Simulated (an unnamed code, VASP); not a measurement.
# How long does r²SCAN take for LiRh2Si2?

The system is a crystal of composition LiRh2Si2. A run at the r²SCAN level (5 atoms, 10×10×10 k mesh) took 13 min in VASP, with 1 MPI rank on an Intel Xeon.

Starting cell: 5 atoms, space group I4/mmm, edges of 5.612 Å, angles of 137.8°, 137.8° and 61.2°, 15.75 Å³ per atom. Relaxation of cell and atoms, run with the unnamed code. Settings: plane waves to 420 eV with PAW; a 14×14×14 k mesh; no spin polarisation; PBE. Result: relaxed volume 15.73 Å³/atom, no gap.

Another cell: 5 atoms, space group I4/mmm, edges of 3.739, 3.739 and 5.289 Å, angles of 69.3°, 69.3° and 90°, 12.81 Å³ per atom. Single point with forces and stress, computed with VASP 6.6.1. Settings: plane waves to 830 eV with PAW (Li_sv, Rh_pv, Si); a 10×10×10 k mesh; no spin polarisation. r²SCAN took 13 min with 1 MPI rank on an Intel Xeon. Result: no gap, pressure 45.1 GPa, largest force 3.267 eV/Å.

The forces show that the atoms are well away from equilibrium. The time of r²SCAN includes a first step with PBE, which took 3.9 min.

Each step of the r²SCAN run was launched with `mpirun -np 1 vasp_std > vasp.out`.

Each time is the wall time of a single run on a host shared with other jobs, which makes it rough. The unnamed code was a development build of December 2026. Results belong to these settings; their convergence is not shown here.
